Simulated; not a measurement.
# How long does r²SCAN take for C5H5FOSi?

C5H5FOSi (SMILES O=CC1=CC(F)=C[SiH2]1) has 13 atoms, and is taken here as neutral and with spin multiplicity 1. A run at the r²SCAN-D4/def2-SVP level (141 basis functions) needed 4.5 s, on 2 threads of an Intel Xeon Platinum 8259CL (Cascade Lake). Every run below took under ten seconds.

Neighbour distances include: Si–C 1.88 to 1.90 Å, C–F 1.34 Å, C–O 1.21 Å, C–C 1.34 to 1.45 Å. Single points, run with an electronic-structure code. Each one ran with 2 threads of an Intel Xeon Platinum 8259CL (Cascade Lake).

| Method | Basis | Energy (hartree) | HOMO–LUMO gap (eV) | Wall time | Notes |
| --- | --- | --- | --- | --- | --- |
| r²SCAN-D4 | def2-SVP (141 functions) | −657.46334 | 2.55 | 4.5 s | no search from other starts |
| HF | STO-3G (49 functions) | −647.34781 | – | 0.63 s |  |

No ratio is drawn from the two times, since the runs differ in settings.

The r²SCAN-D4/def2-SVP run was launched with `dft run input.yaml --threads 2 --pin off --max-ram 5220MiB --events-out events.jsonl --progress --plain --runs-dir runs`.

Times are wall-clock times, each measured once on a host shared with other jobs, which makes it rough. The program was a development build of December 2026, and later builds may differ in speed. Unless noted, its times include a search for a lower state from other starts. The results hold for the settings shown, and need not be converged.
